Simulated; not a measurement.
# Timings for C5H3BF4: HF and r²SCAN

C5H3BF4 (SMILES FC1=C(C(F)(F)F)BC=C1) has 13 atoms, and is taken here as neutral and with spin multiplicity 1. A run at the r²SCAN-D4/def2-SVP level (155 basis functions) needed 4.2 s, on 2 threads of an Arm Neoverse V1.

Neighbour distances include: C–F 1.32 to 1.35 Å, C–C 1.33 to 1.49 Å, B–C 1.57 to 1.58 Å, C–H 1.08 Å. Single points, computed with an electronic-structure code. Hardware for each run: 2 threads of an Arm Neoverse V1.

| Method | Basis | Energy (hartree) | HOMO–LUMO gap (eV) | Wall time | Notes |
| --- | --- | --- | --- | --- | --- |
| r²SCAN-D4 | def2-SVP (155 functions) | −615.74760 | 2.08 | 4.2 s | no search from other starts |
| HF | STO-3G (53 functions) | −605.24675 | – | 0.42 s |  |

No cost ratio is given, since the runs differ in settings.

The r²SCAN-D4/def2-SVP run was launched with `dft run input.yaml --threads 2 --pin off --max-ram 5220MiB --events-out events.jsonl --progress --plain --runs-dir runs`.

Times are wall-clock times, each measured once on a host shared with other jobs, which makes it rough. The times of the program are those of a development build of December 2026. Unless noted, its times include a search for a lower state from other starts. Results belong to these settings; their convergence is not shown here.
